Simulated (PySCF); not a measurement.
# The cost of calculations on TmI2

TmI2 has 3 atoms, and is taken here as neutral and with spin multiplicity 1. A run at the B3LYP level (83 basis functions) took 3.8 s in PySCF, on 2 threads of an Arm Neoverse V1, building on an earlier run.

Neighbour distances: Tm–I 2.95 Å. Single points with forces, run with PySCF 2.14.0. Settings: Tm lcecp-0-SVP with ECP59, I def2-SVP with ECP28 (83 functions); density fitting; 13 f electrons in the core, outside the multiplicity; started from an earlier run. Hardware for each run: 2 threads of an Arm Neoverse V1.

| Method | Energy (hartree) | HOMO–LUMO gap (eV) | Wall time |
| --- | --- | --- | --- |
| TPSS | −627.81730 | 3.21 | 4.8 s |
| B3LYP | −628.23917 | 4.04 | 3.8 s |

No cost ratio is given, because of a start from an earlier run.

The B3LYP run was launched with `OMP_NUM_THREADS=2 python run.py`.

Each time is the wall time of a single run on a host shared with other jobs, which makes it rough. The results hold for the settings shown, and need not be converged.
